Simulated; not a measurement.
The cost of calculations on WN2H3OF

WN2H3OF (SMILES [NH]=[W](=[NH])([OH])[F]) has 8 atoms, and is taken here as neutral and with spin multiplicity 1. A run at the CCSD(T)/def2-TZVPP level (222 basis functions) finished in 3.7 min, on 4 threads of an Arm Neoverse V2. Every run below took under five minutes.

Neighbour distances include: W–F 1.88 Å, W–O 1.89 Å, W–N 1.74 to 1.75 Å, O–H 0.96 Å. Single points, run with an electronic-structure code. Settings: core potential. Each run used 4 threads of an Arm Neoverse V2.

Method     Basis                       Energy (hartree)  Correlation energy (hartree)  HOMO–LUMO gap (eV)  Dipole (D)  Wall time  Notes
LDA        def2-TZVPP (222 functions)  −351.61272        –                             4.62                –           1.1 s
BLYP-D4    def2-TZVPP (222 functions)  −353.73641        –                             4.63                –           2.1 s
B97M-V     def2-TZVPP (222 functions)  −353.68406        –                             5.17                –           9.0 s
r²SCAN-D4  def2-TZVPP (222 functions)  −353.67385        –                             5.09                2.47        4.9 s      also forces
HSE06-D4   def2-TZVPP (222 functions)  −353.43631        –                             6.09                –           3.0 s
PBE0-D4    def2-TZVPP (222 functions)  −353.44959        –                             6.87                –           2.5 s
ωB97X-V    def2-TZVPP (222 functions)  −353.61877        –                             11.39               –           8.0 s
PBE-QIDH   def2-TZVPP (222 functions)  −353.30857        –                             –                   –           6.0 s      4 frozen orbitals
MP2        def2-QZVPP (399 functions)  −353.14845        −1.55599                      –                   –           15 s       4 frozen orbitals
RPA@PBE    def2-TZVPP (222 functions)  −353.53779        −2.04453                      –                   –           6.0 s      4 frozen orbitals
CCSD(T)    def2-TZVPP (222 functions)  −353.02184        −1.44372                      –                   –           3.7 min    4 frozen orbitals

At the same numerical settings on the same kind of machine, PBE-QIDH/def2-TZVPP took about 5.4 times as long as LDA/def2-TZVPP, RPA@PBE/def2-TZVPP about 5.4 times and CCSD(T)/def2-TZVPP about 200 times. No ratio to LDA/def2-TZVPP is drawn for r²SCAN-D4/def2-TZVPP or MP2/def2-QZVPP, since the runs differ in settings.

The CCSD(T)/def2-TZVPP run was launched with:
    dft run in.yaml --threads 4 --pin off --events-out ev --progress --plain --max-ram 10444MiB

Times are wall-clock times, each measured once on a shared host, where other jobs can slow it. The times of the program are those of a development build of December 2026. Unless noted, its times include a search for a lower state from other starts. The results hold for the settings shown, and need not be converged.
